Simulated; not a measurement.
# C5H5FOS at 3 levels of theory: results, times and hardware

C5H5FOS (SMILES COc1cc(F)cs1) has 13 atoms, and is taken here as neutral and with spin multiplicity 1. A run at the CCSD(T)/def2-SVP level (141 basis functions) took 62 s, on 2 threads of an Arm Neoverse V1. Every run below took under five minutes.

Neighbour distances include: C–S 1.73 to 1.74 Å, C–F 1.33 Å, C–O 1.33 to 1.41 Å, C–C 1.36 to 1.43 Å. Single points, run with an electronic-structure code. Each run used 2 threads of an Arm Neoverse V1.

| Method | Basis | Energy (hartree) | Correlation energy (hartree) | Wall time | Notes |
| --- | --- | --- | --- | --- | --- |
| MP2 | def2-TZVPP (329 functions) | −765.64445 | −1.45080 | 20 s | 12 frozen orbitals |
| CCSD(T) | def2-SVP (141 functions) | −764.86215 | −1.24067 | 62 s | 12 frozen orbitals |

No cost ratio is given, since the runs differ in settings.

Another geometry was used too. Neighbour distances include: C–S 1.73 to 1.74 Å, C–F 1.34 Å, C–O 1.35 to 1.41 Å, C–C 1.35 to 1.42 Å. Single point, computed with an electronic-structure code. Settings: def2-SVP (141 functions); no search from other starts. r²SCAN-D4 took 3.6 s on 2 threads of an Arm Neoverse V1. Result: energy −766.14260 hartree, HOMO–LUMO gap 4.58 eV.

The CCSD(T)/def2-SVP run was launched with `dft run input.yaml --threads 2 --pin off --max-ram 5220MiB --events-out events.jsonl --progress --plain --runs-dir runs`.

Times are wall-clock times, each measured once on a shared host, where other jobs can slow it. The times of the program are those of a development build of December 2026. Unless noted, its times include a search for a lower state from other starts. The results hold for the settings shown, and need not be converged.
